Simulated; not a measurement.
# How long does CAM-B3LYP take for C2H6BClSi?

C2H6BClSi has 11 atoms, and is taken here with a charge of +1 and with spin multiplicity 2. A run at the CAM-B3LYP/x2c-TZVPPall level (261 basis functions) took 18 s, on 4 threads of an Arm Neoverse V1. Every run below took under a minute.

Neighbour distances include: C–Cl 1.76 Å, Si–C 2.01 Å, B–Si 1.94 Å, B–C 1.49 to 1.55 Å. Single point with forces, run with an electronic-structure code. Settings: x2c-TZVPPall (261 functions); restricted open-shell. CAM-B3LYP took 18 s on 4 threads of an Arm Neoverse V1. Result: energy −856.05937 hartree.

Another geometry was used too. Neighbour distances include: C–Cl 1.71 Å, Si–C 2.17 Å, B–Si 2.22 Å, B–C 1.54 to 1.56 Å. The geometry need not be a minimum. Single point with forces, computed with an electronic-structure code. Settings: def2-SVPD (159 functions); unrestricted. r²SCAN50 took 14 s on 4 threads of an Arm Neoverse V1. Result: energy −853.45065 hartree.

The CAM-B3LYP/x2c-TZVPPall run was launched with `dft run in.yaml --threads 4 --pin off --events-out ev --progress --plain --max-ram 10444MiB`.

Times are wall-clock times, each measured once on a shared host, where other jobs can slow it. The program was a development build of December 2026, and later builds may differ in speed. Unless noted, its times include a search for a lower state from other starts. The results hold for the settings shown, and need not be converged.
